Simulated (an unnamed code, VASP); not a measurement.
# The cost of calculations on CdF2

The system is a crystal of composition CdF2. A run at the r²SCAN level (6 atoms, 6×6×4 k mesh) needed 5.1 min in VASP, with 1 MPI rank on an Intel Xeon Platinum 8259CL (Cascade Lake).

Starting cell: 3 atoms, space group I4/mmm, edges of 4.038 Å, angles of 117.6°, 117.6° and 94.3°, 16.04 Å³ per atom. Relaxation of cell and atoms, computed with the unnamed code. Settings: plane waves to 420 eV with PAW; a 5×5×5 k mesh; no spin polarisation. PBE result: relaxed volume 13.08 Å³/atom, gap 1.48 eV.

Another cell: 6 atoms, space group I4/mmm, edges of 3.896, 3.896 and 5.300 Å, angles of 90°, 13.41 Å³ per atom. Single point with forces and stress, run with VASP 6.6.1. Settings: plane waves to 520 eV with PAW (Cd, F); a 6×6×4 k mesh; no spin polarisation. r²SCAN took 5.1 min with 1 MPI rank on an Intel Xeon Platinum 8259CL (Cascade Lake). Result: gap 3.59 eV, pressure −2.2 GPa.

The time of r²SCAN includes a first step with PBE, which took 63 s.

Each step of the r²SCAN run was launched with `mpirun -np 1 vasp_std > vasp.out`.

Each time is the wall time of a single run on a host shared with other jobs, which makes it rough. Gaps are read on the k mesh, which can miss the band edges. The results hold for the settings shown, and need not be converged.
